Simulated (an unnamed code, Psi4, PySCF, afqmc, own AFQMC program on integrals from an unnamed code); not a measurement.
How long does CCSD(T) take for HO?

HO has 2 atoms, and is taken here as neutral and with spin multiplicity 4, which need not be its ground state. A run at the CCSD(T)/def2-QZVPP level (87 basis functions) took 0.90 s in the unnamed code, on 4 threads of an Arm Neoverse V2.

Neighbour distances: O–H 0.97 Å. Single points, run with the unnamed code.

Method               Basis                      Energy (hartree)  Correlation energy (hartree)  Wall time  Hardware                                           Notes
PBE                  cc-pVDZ (19 functions)     −75.35317         –                             0.21 s     1 thread, AMD EPYC 7B13 (Zen 3)                    unrestricted
r²SCAN               cc-pVDZ (19 functions)     −75.40447         –                             0.48 s     1 thread, AMD EPYC 7B13 (Zen 3)                    unrestricted
HF                   cc-pVDZ (19 functions)     −75.14621         –                             0.09 s     1 thread, AMD EPYC 7B13 (Zen 3)                    unrestricted
B3LYP                cc-pVDZ (19 functions)     −75.43917         –                             0.21 s     1 thread, AMD EPYC 7B13 (Zen 3)                    unrestricted
PBE0                 cc-pVDZ (19 functions)     −75.36456         –                             0.21 s     1 thread, AMD EPYC 7B13 (Zen 3)                    unrestricted
ωB97M-V              cc-pVDZ (19 functions)     −75.41206         –                             0.57 s     1 thread, AMD EPYC 7B13 (Zen 3)                    unrestricted
B2PLYP               cc-pVDZ (19 functions)     −75.37936         –                             0.24 s     1 thread, AMD EPYC 7B13 (Zen 3)                    1 frozen orbital; unrestricted
RPA@PBE              cc-pVDZ (19 functions)     −75.35057         −0.20874                      0.24 s     1 thread, AMD EPYC 7B13 (Zen 3)                    1 frozen orbital; unrestricted
FIC-NEVPT4(SD)(5,8)  cc-pVDZ (19 functions)     −75.27482         –                             1.5 s      1 thread, AMD EPYC 7B13 (Zen 3)                    frozen core; restricted open-shell
CCSD(T)              cc-pVDZ (19 functions)     −75.27642         −0.13021                      0.30 s     1 thread, AMD EPYC 7B13 (Zen 3)                    1 frozen orbital; unrestricted
CCSD(T)              def2-TZVPP (45 functions)  −75.35655         −0.17183                      3.7 s      1 × NVIDIA H100 + 1 thread, AMD EPYC 7R13 (Zen 3)  1 frozen orbital; unrestricted
CCSD(T)              def2-QZVPP (87 functions)  −75.38006         −0.18610                      0.90 s     4 threads, Arm Neoverse V2                         1 frozen orbital; unrestricted
BCCD(T)              cc-pVDZ (19 functions)     −75.27642         −0.13021                      0.39 s     1 thread, AMD EPYC 7B13 (Zen 3)                    1 frozen orbital; unrestricted
CCSDT                cc-pVDZ (19 functions)     −75.27655         −0.13746                      0.75 s     1 thread, AMD EPYC 7B13 (Zen 3)                    1 frozen orbital; restricted open-shell
CCSDT(Q)             cc-pVDZ (19 functions)     −75.27667         −0.13046                      1.7 s      1 thread, AMD EPYC 7B13 (Zen 3)                    1 frozen orbital; unrestricted
CCSDTQ               cc-pVDZ (19 functions)     −75.27668         −0.13047                      11 s       1 thread, AMD EPYC 7B13 (Zen 3)                    1 frozen orbital; unrestricted
full CI              cc-pVDZ (19 functions)     −75.27660         –                             2.6 s      1 thread, AMD EPYC 7B13 (Zen 3)                    1 frozen orbital; restricted open-shell

No ratio to PBE/cc-pVDZ is drawn for the higher levels, because of different hardware or settings or searches for a lower state. CCSDTQ/cc-pVDZ lies 0.26 millihartree below CCSD(T)/cc-pVDZ.

Neighbour distances: O–H 0.97 Å. Single points, computed with Psi4 1.11. Settings: aug-cc-pVTZ (69 functions); unrestricted. Each one ran with 1 thread of an Intel Xeon 6975P-C (Granite Rapids).

Method   Energy (hartree)  Correlation energy (hartree)  Dipole (D)  Notes
PBE      −75.40525         –                             2.73
r²SCAN   −75.45349         –                             3.06        also forces
HF       −75.19507         –                             3.34        also forces
ωB97M-V  −75.46528         –                             2.90
B2PLYP   −75.44163         –                             –           1 frozen orbital; density fitting for correlation
MP2      −75.34884         −0.15377                      –           1 frozen orbital
MP3      −75.36467         −0.16960                      –           1 frozen orbital
CCSD(T)  −75.37102         −0.17595                      –           1 frozen orbital

MP2 gives 87 % of the correlation energy of CCSD(T).

Neighbour distances: O–H 0.97 Å. Single point, computed with afqmc (an in-house AFQMC program). Settings: cc-pVDZ (19 functions); unrestricted; 7 correlated electrons; integrals made beforehand. AFQMC/HF (phaseless, with the HF trial state; statistical error 0.64 millihartree) result: energy −75.27518 hartree.

Another geometry was used too. Neighbour distances: O–H 0.96 Å. Single points, computed with PySCF 2.14.0. Settings: 6-31G (11 functions); unrestricted. Each run used 1 thread of an Intel Xeon Platinum 8375C (Ice Lake).

Method   Energy (hartree)  Correlation energy (hartree)  Dipole (D)  Notes
PBE      −75.31387         –                             2.51
r²SCAN   −75.36473         –                             2.49
B3LYP    −75.40056         –                             2.48
B2PLYP   −75.32106         –                             –           1 frozen orbital
MP2      −75.15590         −0.05241                      –           1 frozen orbital
CISD     −75.16463         −0.06114                      –           1 frozen orbital
CCSD(T)  −75.16587         −0.06238                      –           1 frozen orbital
CCSDT    −75.16596         −0.06247                      –           1 frozen orbital

No ratio to PBE is drawn for the higher levels, because of a very short run.

The CCSD(T)/def2-QZVPP run was launched with:
    dft run in.yaml --threads 4 --pin off --events-out ev --progress --plain --max-ram 9574MiB

Each time is the wall time of a single run on a host shared with other jobs, which makes it rough. Other jobs may have used the GPU too. The times of the unnamed code are those of a development build of December 2026. Unless noted, its times include a search for a lower state from other starts. Results belong to these settings; their convergence is not shown here.
